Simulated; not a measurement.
C4Cl6O4RuSi2: results and run times by method

C4Cl6O4RuSi2 has 17 atoms, and is taken here as neutral and with spin multiplicity 1. A run at the CCSD(T)/def2-SVP level (287 basis functions) finished in 25 s, on one NVIDIA H100 GPU and 2 threads of an AMD EPYC 7R13 (Zen 3), building on an earlier run. Every run below took under a minute.

Neighbour distances: Ru–Si 2.46 Å, Ru–C 1.95 Å, Si–Cl 2.08 Å, C–O 1.14 Å. Single points, run with an electronic-structure code. Settings: no search from other starts.

Method     Basis                      Energy (hartree)  Correlation energy (hartree)  HOMO–LUMO gap (eV)  Wall time  Hardware                                            Notes
LDA        def2-TZVP (584 functions)  −3874.41410       –                             3.10                8.0 s      1 × NVIDIA H100 + 2 threads, AMD EPYC 7R13 (Zen 3)  density fitting; core potential; started from an earlier run
PBE-D4     def2-SVP (287 functions)   −3885.69051       –                             3.17                6.0 s      1 × NVIDIA H100 + 2 threads, AMD EPYC 7R13 (Zen 3)  core potential; started from an earlier run
r²SCAN-D4  def2-TZVP (584 functions)  −3888.84031       –                             3.57                14 s       1 × NVIDIA H100 + 2 threads, AMD EPYC 7R13 (Zen 3)  density fitting; core potential; started from an earlier run
HF         STO-3G (139 functions)     −8141.82287       –                             12.28               8.0 s      2 threads, AMD EPYC 7R13 (Zen 3)
B3LYP-D4   def2-TZVP (584 functions)  −3889.40629       –                             4.70                16 s       1 × NVIDIA H100 + 2 threads, AMD EPYC 7R13 (Zen 3)  density fitting; core potential; started from an earlier run; also forces
PBE0-D4    def2-TZVP (584 functions)  −3887.59335       –                             5.16                13 s       1 × NVIDIA H100 + 2 threads, AMD EPYC 7R13 (Zen 3)  density fitting; core potential; started from an earlier run
ωB97M-V    def2-TZVP (584 functions)  −3888.88189       –                             9.19                11 s       1 × NVIDIA H100 + 2 threads, AMD EPYC 7R13 (Zen 3)  density fitting; core potential; started from an earlier run
MP2        def2-TZVP (584 functions)  −3884.08760       −3.46096                      –                   11 s       1 × NVIDIA H100 + 2 threads, AMD EPYC 7R13 (Zen 3)  48 frozen orbitals; core potential; started from an earlier run
RPA@PBE    def2-TZVP (584 functions)  −3885.54576       −5.16398                      –                   16 s       1 × NVIDIA H100 + 2 threads, AMD EPYC 7R13 (Zen 3)  48 frozen orbitals; core potential; started from an earlier run
CCSD(T)    def2-SVP (287 functions)   −3881.70943       −2.80978                      –                   25 s       1 × NVIDIA H100 + 2 threads, AMD EPYC 7R13 (Zen 3)  48 frozen orbitals; core potential; started from an earlier run

No ratio to PBE-D4/def2-SVP is drawn for the higher levels, because of different settings or a start from an earlier run. A busy host probably lengthened the runs of r²SCAN-D4/def2-TZVP, B3LYP-D4/def2-TZVP and PBE0-D4/def2-TZVP.

The CCSD(T)/def2-SVP run was launched with:
    dft run in.yaml --threads 2 --pin off --events-out ev --progress --plain --max-ram 32768MiB --backend cuda --devices 0, --max-vram 18GiB

Times are wall-clock times, each measured once on a host shared with other jobs, which makes it rough. Other jobs may have used the GPU too. The times of the program are those of a development build of December 2026. The results hold for the settings shown, and need not be converged.
